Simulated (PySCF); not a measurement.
# Timings for PrH2O: BP86, TPSSh and more

PrH2O has 4 atoms, and is taken here with a charge of +3 and with spin multiplicity 1. A run at the TPSSh level (57 basis functions) finished in 3.4 s in PySCF, on 2 threads of an Intel Xeon Platinum 8259CL (Cascade Lake), building on an earlier run. Every run below took under ten seconds.

Neighbour distances: Pr–O 2.30 Å, O–H 1.00 Å. Single points with forces, computed with PySCF 2.14.0. Settings: Pr lcecp-1-SVP with ECP48, O def2-SVP, H def2-SVP (57 functions); density fitting; 2 f electrons in the core, outside the multiplicity; started from an earlier run. Each one ran with 2 threads of an Intel Xeon Platinum 8259CL (Cascade Lake).

| Method | Energy (hartree) | HOMO–LUMO gap (eV) | Wall time |
| --- | --- | --- | --- |
| BP86 | −107.99544 | 4.74 | 2.7 s |
| revPBE | −107.96072 | 4.58 | 2.9 s |
| r²SCAN | −107.92228 | 5.53 | 3.6 s |
| TPSSh | −107.94804 | 5.88 | 3.4 s |

No ratio to BP86 is drawn for r²SCAN or TPSSh, because of a start from an earlier run.

The TPSSh run was launched with `OMP_NUM_THREADS=2 python run.py`.

Each time is the wall time of a single run on a host shared with other jobs, which makes it rough. The results hold for the settings shown, and need not be converged.
